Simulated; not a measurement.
# What PBE and CCSD(T) cost for CH4Cl2

CH4Cl2 (SMILES C.ClCl) has 7 atoms, and is taken here as neutral and with spin multiplicity 1. A run at the CCSD(T)/def2-TZVPPD level (207 basis functions) needed 66 s, on 2 threads of an Arm Neoverse V1.

Neighbour distances: Cl–Cl 1.98 Å, C–H 1.09 Å. No bond of normal length joins CH4 and Cl2, which come within 3.24 Å. Single points, run with an electronic-structure code. Each one ran with 2 threads of an Arm Neoverse V1.

| Method | Basis | Energy (hartree) | Correlation energy (hartree) | Wall time | Notes |
| --- | --- | --- | --- | --- | --- |
| PBE-D4 | def2-TZVPPD (207 functions) | −960.49100 | – | 2.1 s |  |
| revPBE-D4 | def2-TZVPPD (207 functions) | −960.75757 | – | 2.0 s |  |
| B97M-V | def2-TZVPPD (207 functions) | −960.68189 | – | 9.0 s |  |
| r²SCAN-D4 | def2-TZVPPD (207 functions) | −960.83219 | – | 4.3 s |  |
| HF | STO-3G (27 functions) | −948.83736 | – | 0.10 s |  |
| B3LYP-D4 | def2-TZVPPD (207 functions) | −960.96722 | – | 3.1 s |  |
| HSE06-D4 | def2-TZVPPD (207 functions) | −960.55119 | – | 2.9 s |  |
| ωB97M-V | def2-TZVPPD (207 functions) | −960.84268 | – | 9.5 s |  |
| B2PLYP | def2-TZVPPD (207 functions) | −960.62174 | – | 5.5 s | 11 frozen orbitals |
| MP2 | def2-QZVPPD (353 functions) | −959.85763 | −0.63206 | 16 s | 11 frozen orbitals |
| CCSD(T) | def2-TZVPPD (207 functions) | −959.85903 | −0.66086 | 66 s | 11 frozen orbitals |

On like hardware and at like settings, ωB97M-V/def2-TZVPPD took about 4.5 times as long as PBE-D4/def2-TZVPPD, B2PLYP/def2-TZVPPD about 2.6 times and CCSD(T)/def2-TZVPPD about 31 times. No ratio to PBE-D4/def2-TZVPPD is drawn for MP2/def2-QZVPPD, since the runs differ in settings.

Neighbour distances at the start: Cl–Cl 2.06 Å, C–H 1.10 Å. No bond of normal length joins CH4 and Cl2, which come within 3.37 Å. Geometry optimisations, computed with an electronic-structure code. Settings: def2-TZVPD (165 functions).

| Method | Energy (hartree) | Correlation energy (hartree) | Wall time | Hardware |
| --- | --- | --- | --- | --- |
| PBE0-D4 | −960.56824 | – | 99 s | 1 thread, Intel Xeon Platinum 8259CL (Cascade Lake) |
| MP2 | −959.76320 | −0.56673 | 2.4 min | 1 thread, Arm Neoverse V2 |

No ratio is drawn from the two times, since the runs differ in hardware.

The CCSD(T)/def2-TZVPPD run was launched with `dft run in.yaml --threads 2 --pin off --events-out ev --progress --plain --max-ram 5222MiB`.

Each time is the wall time of a single run on a shared host, where other jobs can slow it. The program was a development build of December 2026, and later builds may differ in speed. Unless noted, its times include a search for a lower state from other starts. Results belong to these settings; their convergence is not shown here.
